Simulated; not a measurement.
How long does CCSD(T) take for C5H3ClO2?

C5H3ClO2 (SMILES O=c1cc(Cl)cco1) has 11 atoms, and is taken here as neutral and with spin multiplicity 1. A run at the CCSD(T)/def2-SVP level (131 basis functions) finished in 21 s, on 4 threads of an Arm Neoverse V1. Every run below took under a minute.

Neighbour distances: C–Cl 1.74 Å, C–O 1.20 to 1.42 Å, C–C 1.36 to 1.45 Å, C–H 1.09 Å. Single points, computed with an electronic-structure code. Hardware for each run: 4 threads of an Arm Neoverse V1.

Method   Basis                       Energy (hartree)  Correlation energy (hartree)  Wall time  Notes
MP2      def2-TZVPP (301 functions)  −801.85326        −1.41783                      7.8 s      12 frozen orbitals
CCSD(T)  def2-SVP (131 functions)    −801.09321        −1.21319                      21 s       12 frozen orbitals

No cost ratio is given, since the runs differ in settings.

Another geometry was used too. Neighbour distances: C–Cl 1.72 Å, C–O 1.20 to 1.39 Å, C–C 1.35 to 1.45 Å, C–H 1.07 to 1.08 Å. Single point, computed with an electronic-structure code. Settings: def2-SVP (131 functions); no search from other starts. r²SCAN-D4 took 1.7 s on 4 threads of an Arm Neoverse V1. Result: energy −802.36321 hartree.

The CCSD(T)/def2-SVP run was launched with:
    dft run input.yaml --threads 4 --pin off --max-ram 7830MiB --events-out events.jsonl --progress --plain --runs-dir runs

Each time is the wall time of a single run on a shared host, where other jobs can slow it. The times of the program are those of a development build of December 2026. Unless noted, its times include a search for a lower state from other starts. The results hold for the settings shown, and need not be converged.
